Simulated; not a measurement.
# How long does CCSD(T) take for CH3FSi2?

CH3FSi2 has 7 atoms, and is taken here as neutral and with spin multiplicity 1. A run at the CCSD(T)/def2-TZVPP level (188 basis functions) took 14 s, on 2 threads of an AMD EPYC 9R45 (Zen 5). Every run below took under a minute.

Neighbour distances: Si–C 1.66 to 1.69 Å, Si–H 1.48 Å, F–H 0.93 Å. No bond of normal length joins HF and CH2Si2, which come within 2.43 Å. Single points, run with an electronic-structure code. Settings: def2-TZVPP (188 functions). Each one ran with 2 threads of an AMD EPYC 9R45 (Zen 5).

| Method | Energy (hartree) | Correlation energy (hartree) | HOMO–LUMO gap (eV) | Wall time | Notes |
| --- | --- | --- | --- | --- | --- |
| PBE-D4 | −718.25855 | – | – | 0.65 s |  |
| r²SCAN-D4 | −718.57276 | – | – | 1.2 s |  |
| B3LYP-D4 | −718.75161 | – | – | 0.85 s |  |
| PBE0-D4 | −718.30658 | – | 3.71 | 0.90 s |  |
| ωB97M-V | −718.61078 | – | – | 2.6 s |  |
| CCSD(T) | −717.56669 | −0.69709 | – | 14 s | 12 frozen orbitals |

On like hardware and at like settings, ωB97M-V took about 2.2 times as long as r²SCAN-D4, and CCSD(T) about 12 times. No ratio to r²SCAN-D4 is drawn for B3LYP-D4 or PBE0-D4, because of a very short run.

The CCSD(T) run was launched with `dft run in.yaml --threads 2 --pin off --events-out ev --progress --plain --max-ram 4352MiB`.

Each time is the wall time of a single run on a host shared with other jobs, which makes it rough. The program was a development build of December 2026, and later builds may differ in speed. Unless noted, its times include a search for a lower state from other starts. Results belong to these settings; their convergence is not shown here.
